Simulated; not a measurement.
Timings for C3H8Cl3GeN: PBE, CCSD(T) and more

C3H8Cl3GeN has 16 atoms, and is taken here with a charge of +1 and with spin multiplicity 2. A run at the CCSD(T)/def2-TZVPP level (410 basis functions) took 2.1 min, on one NVIDIA H100 GPU and 4 threads of an AMD EPYC 7R13 (Zen 3). Every run below took under five minutes.

Neighbour distances include: Ge–Cl 2.13 to 2.15 Å, Ge–N 1.80 Å, C–N 1.45 to 1.46 Å, C–C 1.52 Å. Single points, computed with an electronic-structure code. Settings: unrestricted. Each run used one NVIDIA H100 GPU and 4 threads of an AMD EPYC 7R13 (Zen 3).

Method     Basis                       Energy (hartree)  Correlation energy (hartree)  Wall time  Notes
PBE-D4     def2-TZVPP (410 functions)  −3630.32881       –                             8.0 s
r²SCAN-D4  def2-TZVPP (410 functions)  −3631.22762       –                             7.5 s
B3LYP-D4   def2-TZVPP (410 functions)  −3631.53581       –                             3.5 s
PBE0-D4    def2-TZVPP (410 functions)  −3630.51207       –                             3.5 s
ωB97M-V    def2-TZVPP (410 functions)  −3631.14928       –                             6.0 s
B2PLYP     def2-TZVPP (410 functions)  −3630.50228       –                             6.0 s      28 frozen orbitals
MP2        def2-QZVPP (767 functions)  −3628.49039       −1.86213                      11 s       28 frozen orbitals
CCSD(T)    def2-TZVPP (410 functions)  −3628.19079       −1.65080                      2.1 min    28 frozen orbitals

No ratio to PBE-D4/def2-TZVPP is drawn for the higher levels, because of different settings or searches for a lower state.

The CCSD(T)/def2-TZVPP run was launched with:
    dft run in.yaml --threads 4 --pin off --events-out ev --progress --plain --max-ram 41984MiB --backend cuda --devices 0, --max-vram 37GiB

Times are wall-clock times, each measured once on a host shared with other jobs, which makes it rough. Other jobs may have used the GPU too. The program was a development build of December 2026, and later builds may differ in speed. Unless noted, its times include a search for a lower state from other starts. Results belong to these settings; their convergence is not shown here.
